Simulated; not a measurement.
# What HF and r²SCAN cost for C3H3F3S

C3H3F3S (SMILES FC1CSC1(F)F) has 10 atoms, and is taken here as neutral and with spin multiplicity 1. A run at the r²SCAN-D4/def2-SVP level (117 basis functions) finished in 1.6 s, on 2 threads of an Intel Xeon Platinum 8488C (Sapphire Rapids).

Neighbour distances: C–S 1.83 Å, C–F 1.34 to 1.36 Å, C–C 1.53 to 1.54 Å, C–H 1.09 to 1.10 Å. Single points, computed with an electronic-structure code. Each one ran with 2 threads of an Intel Xeon Platinum 8488C (Sapphire Rapids).

| Method | Basis | Energy (hartree) | Wall time | Notes |
| --- | --- | --- | --- | --- |
| r²SCAN-D4 | def2-SVP (117 functions) | −813.15537 | 1.6 s | no search from other starts |
| HF | STO-3G (42 functions) | −801.25119 | 0.26 s |  |

No ratio is drawn from the two times, since the runs differ in settings.

The r²SCAN-D4/def2-SVP run was launched with `dft run input.yaml --threads 2 --pin off --max-ram 4350MiB --events-out events.jsonl --progress --plain --runs-dir runs`.

Each time is the wall time of a single run on a shared host, where other jobs can slow it. The times of the program are those of a development build of December 2026. Unless noted, its times include a search for a lower state from other starts. Results belong to these settings; their convergence is not shown here.
